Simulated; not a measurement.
# The cost of calculations on Ge19AsH30

Ge19AsH30 has 50 atoms, and is taken here with a charge of −1 and with spin multiplicity 1. A run at the RPA@PBE/def2-SVP level (790 basis functions) took 18 s, on one NVIDIA H100 GPU and 11 threads of an AMD EPYC 7R13 (Zen 3), building on an earlier run.

Neighbour distances: Ge–As 2.46 Å, Ge–Ge 2.44 to 2.50 Å, As–H 1.54 Å, Ge–H 1.55 to 1.58 Å. Single points, run with an electronic-structure code. Settings: no search from other starts; started from an earlier run. Each run used one NVIDIA H100 GPU and 11 threads of an AMD EPYC 7R13 (Zen 3).
- PBE-D4 (def2-SVP, 790 functions; density fitting): 4.2 s; energy −41705.95101 hartree, HOMO–LUMO gap 2.87 eV
- r²SCAN-D4 (def2-TZVP, 1140 functions; density fitting; also forces): 8.0 s; energy −41717.33830 hartree, HOMO–LUMO gap 3.15 eV
- PBE0-D4 (def2-SVP, 790 functions; density fitting): 7.5 s; energy −41707.08838 hartree, HOMO–LUMO gap 4.40 eV
- MP2 (def2-SVP, 790 functions; 180 frozen orbitals): 14 s; energy −41683.38398 hartree, correlation energy −4.69552 hartree
- RPA@PBE (def2-SVP, 790 functions; 180 frozen orbitals): 18 s; energy −41685.25448 hartree, correlation energy −6.99200 hartree

No ratio to PBE-D4/def2-SVP is drawn for the higher levels, because of different settings or a start from an earlier run.

The RPA@PBE/def2-SVP run was launched with `dft run in.yaml --threads 11 --pin off --events-out ev --progress --plain --max-ram 174080MiB --backend cuda --devices 0, --max-vram 75GiB`.

Times are wall-clock times, each measured once on a shared host, where other jobs can slow it. The times of the program are those of a development build of December 2026. Results belong to these settings; their convergence is not shown here.
